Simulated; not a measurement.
# LaReN3: results and run times by method

The system is a crystal of composition LaReN3. A run at the r²SCAN+U level (5 atoms, 5×5×5 k mesh) finished in 3.7 s, on 4 threads of an Arm Neoverse N1. Every run below took under ten seconds.

Cell: 5 atoms, space group Pm-3m, edges of 3.955 Å, angles of 90°, 12.37 Å³ per atom. Single points with forces and stress, run with an electronic-structure code. Settings: no spin polarisation.
- PBE (plane waves to 420 eV with PAW; 7×7×7 mesh): 1.3 s on 2 threads of an Arm Neoverse V1; no gap, pressure 0.6 GPa
- r²SCAN+U (plane waves to 500 eV with PAW; 5×5×5 mesh; U = 1 eV on Re; also populations): 3.7 s on 4 threads of an Arm Neoverse N1; no gap, pressure −2.0 GPa

No ratio is drawn from the two times, since the runs differ in hardware and settings.

The r²SCAN+U run was launched with `dft run input.yaml --threads 4 --pin off --max-ram 6144MiB --backend cpu --events-out ev --progress --plain --runs-dir out`.

Each time is the wall time of a single run on a host shared with other jobs, which makes it rough. The times of the program are those of a development build of December 2026. Results belong to these settings; their convergence is not shown here.
